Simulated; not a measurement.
# Timings for CH5NNaS: HF and r²SCAN

CH5NNaS has 9 atoms, and is taken here with a charge of +1 and with spin multiplicity 1. A run at the r²SCAN-D4/def2-SVP level (86 basis functions) took 3.9 s, on 2 threads of an AMD EPYC (Zen 3). Every run below took under ten seconds.

Neighbour distances include: C–S 1.71 Å, Na–N 2.27 Å, C–N 1.28 Å, S–H 1.35 Å. No bond of normal length joins CH4NNaS and H, which come within 0.82 Å. Single points, run with an electronic-structure code. Each run used 2 threads of an AMD EPYC (Zen 3).

| Method | Basis | Energy (hartree) | Wall time | Notes |
| --- | --- | --- | --- | --- |
| r²SCAN-D4 | def2-SVP (86 functions) | −655.76324 | 3.9 s | no search from other starts |
| HF | STO-3G (33 functions) | −646.96453 | 0.59 s |  |

No cost ratio is given, since the runs differ in settings.

The r²SCAN-D4/def2-SVP run was launched with `dft run input.yaml --threads 2 --pin off --max-ram 4350MiB --events-out events.jsonl --progress --plain --runs-dir runs`.

Times are wall-clock times, each measured once on a shared host, where other jobs can slow it. The times of the program are those of a development build of December 2026. Unless noted, its times include a search for a lower state from other starts. The results hold for the settings shown, and need not be converged.
